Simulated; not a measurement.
# What r²SCAN and HSE06 cost for MoSi17N24

The system is a supercell of composition MoSi17N24. A run at the HSE06 level (42 atoms, 1×1×1 shifted k mesh) took 8.2 s, on one NVIDIA GB300 GPU and 8 threads of an Arm Neoverse V2. Every run below took under ten seconds.

Cell: 42 atoms, edges of 7.625, 7.625 and 8.731 Å, angles of 90°, 90° and 120°, 10.47 Å³ per atom. Single points with forces, populations and analysis of states, computed with an electronic-structure code. Settings: a 1×1×1 shifted k mesh; no spin polarisation; symmetry off. Hardware for each run: one NVIDIA GB300 GPU and 8 threads of an Arm Neoverse V2.
- r²SCAN (plane waves to 500 eV with PAW): 3.1 s; gap 0.58 eV, largest force 0.556 eV/Å
- HSE06 (plane waves to 420 eV with PAW): 8.2 s; gap 1.82 eV, largest force 0.442 eV/Å

No ratio is drawn from the two times, since the runs differ in settings.

The HSE06 run was launched with `dft run in.yaml --threads 8 --pin off --max-ram 76000MiB --runs-dir r --events-out ev --progress --plain --backend cuda --devices 0,`.

Times are wall-clock times, each measured once on a host shared with other jobs, which makes it rough. Other jobs may have used the GPU too. The program was a development build of December 2026, and later builds may differ in speed. Gaps lie between the cell's highest filled and lowest empty level on the k mesh. The 1×1×1 mesh is coarse, and a denser one would cost more. The results hold for the settings shown, and need not be converged.
